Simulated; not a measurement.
# The cost of calculations on Cd2S5

The system is a crystal of composition Cd2S5. A run at the r²SCAN level (7 atoms, 8×8×4 k mesh) finished in 72 s, on 1 thread of an Intel Xeon Platinum 8375C (Ice Lake). Every run below took under ten minutes.

Cell: 7 atoms, space group C2, edges of 4.234, 4.234 and 10.258 Å, angles of 94.6°, 94.6° and 81.7°, 25.85 Å³ per atom. Single points with forces and stress, run with an electronic-structure code. Settings: an 8×8×4 k mesh; no spin polarisation. Each run used 1 thread of an Intel Xeon Platinum 8375C (Ice Lake).
- PBE (plane waves to 420 eV with PAW; also bands on a path, DOS, Bader charges, populations and fields on a grid): 5.0 min; gap 0.97 eV, pressure 0.0 GPa, largest force 0.007 eV/Å
- r²SCAN (plane waves to 500 eV with PAW): 72 s; gap 1.30 eV, pressure −1.5 GPa, largest force 0.175 eV/Å

No ratio is drawn from the two times, since the runs differ in settings.

The r²SCAN run was launched with `dft run input.yaml --threads 1 --pin off --max-ram 2560MiB --backend cpu --events-out ev --progress --plain --runs-dir out`.

Each time is the wall time of a single run on a shared host, where other jobs can slow it. The program was a development build of December 2026, and later builds may differ in speed. Gaps are read on the k mesh, which can miss the band edges. Results belong to these settings; their convergence is not shown here.
